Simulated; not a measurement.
How long does CCSD(T) take for C5H5BOS?

C5H5BOS (SMILES O=CC1=CB(S)C=C1) has 13 atoms, and is taken here as neutral and with spin multiplicity 1. A run at the CCSD(T)/def2-SVP level (141 basis functions) needed 42 s, on 2 threads of an Intel Xeon Platinum 8488C (Sapphire Rapids).

Neighbour distances include: B–S 1.78 Å, C–O 1.21 Å, C–C 1.35 to 1.50 Å, B–C 1.57 to 1.58 Å. Single points, run with an electronic-structure code. Hardware for each run: 2 threads of an Intel Xeon Platinum 8488C (Sapphire Rapids).

Method   Basis                       Energy (hartree)  Correlation energy (hartree)  Wall time  Notes
MP2      def2-TZVPP (329 functions)  −690.70472        −1.26681                      20 s       12 frozen orbitals
CCSD(T)  def2-SVP (141 functions)    −690.10081        −1.12706                      42 s       12 frozen orbitals

No cost ratio is given, since the runs differ in settings.

Another geometry was used too. Neighbour distances include: B–S 1.76 Å, C–O 1.21 Å, C–C 1.34 to 1.49 Å, B–C 1.56 to 1.58 Å. Single point, computed with an electronic-structure code. Settings: def2-SVP (141 functions); no search from other starts. r²SCAN-D4 took 2.9 s on 2 threads of an Intel Xeon Platinum 8488C (Sapphire Rapids). Result: energy −691.25418 hartree, HOMO–LUMO gap 2.15 eV.

The CCSD(T)/def2-SVP run was launched with:
    dft run input.yaml --threads 2 --pin off --max-ram 5220MiB --events-out events.jsonl --progress --plain --runs-dir runs

Times are wall-clock times, each measured once on a shared host, where other jobs can slow it. The times of the program are those of a development build of December 2026. Unless noted, its times include a search for a lower state from other starts. Results belong to these settings; their convergence is not shown here.
